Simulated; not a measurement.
# How long does CCSD(T) take for CH4OSn?

CH4OSn (SMILES [CH2]1[O][SnH2]1) has 7 atoms, and is taken here as neutral and with spin multiplicity 1. A run at the CCSD(T)/def2-TZVPP level (168 basis functions) finished in 57 s, on 2 threads of an Arm Neoverse V1. Every run below took under a minute.

Neighbour distances include: Sn–O 2.21 Å, Sn–C 2.22 Å, C–O 1.30 Å, Sn–H 1.71 Å. Single points, computed with an electronic-structure code. Settings: core potential. Each run used 2 threads of an Arm Neoverse V1.

| Method | Basis | Energy (hartree) | Correlation energy (hartree) | HOMO–LUMO gap (eV) | Dipole (D) | Wall time | Notes |
| --- | --- | --- | --- | --- | --- | --- | --- |
| LDA | def2-TZVPP (168 functions) | −328.76155 | – | 2.77 | – | 1.1 s |  |
| revPBE-D4 | def2-TZVPP (168 functions) | −330.04706 | – | 2.76 | – | 1.9 s |  |
| B97M-V | def2-TZVPP (168 functions) | −329.99689 | – | 2.91 | – | 8.5 s |  |
| r²SCAN-D4 | def2-TZVPP (168 functions) | −330.03856 | – | 3.02 | 2.10 | 4.5 s | also forces |
| HSE06-D4 | def2-TZVPP (168 functions) | −329.88482 | – | 3.63 | – | 2.7 s |  |
| PBE0-D4 | def2-TZVPP (168 functions) | −329.89230 | – | 4.38 | – | 2.5 s |  |
| ωB97X-V | def2-TZVPP (168 functions) | −329.95076 | – | 8.30 | – | 7.5 s |  |
| PBE-QIDH | def2-TZVPP (168 functions) | −329.67083 | – | – | – | 4.4 s | 6 frozen orbitals |
| MP2 | def2-QZVPP (316 functions) | −329.36633 | −0.99026 | – | – | 15 s | 6 frozen orbitals |
| RPA@PBE | def2-TZVPP (168 functions) | −329.45950 | −1.13958 | – | – | 5.5 s | 6 frozen orbitals |
| CCSD(T) | def2-TZVPP (168 functions) | −329.15476 | −0.78634 | – | – | 57 s | 6 frozen orbitals |

At the same numerical settings on the same kind of machine, PBE-QIDH/def2-TZVPP took about 4.0 times as long as LDA/def2-TZVPP, RPA@PBE/def2-TZVPP about 5.0 times and CCSD(T)/def2-TZVPP about 51 times. No ratio to LDA/def2-TZVPP is drawn for r²SCAN-D4/def2-TZVPP or MP2/def2-QZVPP, since the runs differ in settings.

The CCSD(T)/def2-TZVPP run was launched with `dft run in.yaml --threads 2 --pin off --events-out ev --progress --plain --max-ram 4352MiB`.

Times are wall-clock times, each measured once on a host shared with other jobs, which makes it rough. The times of the program are those of a development build of December 2026. Unless noted, its times include a search for a lower state from other starts. Results belong to these settings; their convergence is not shown here.
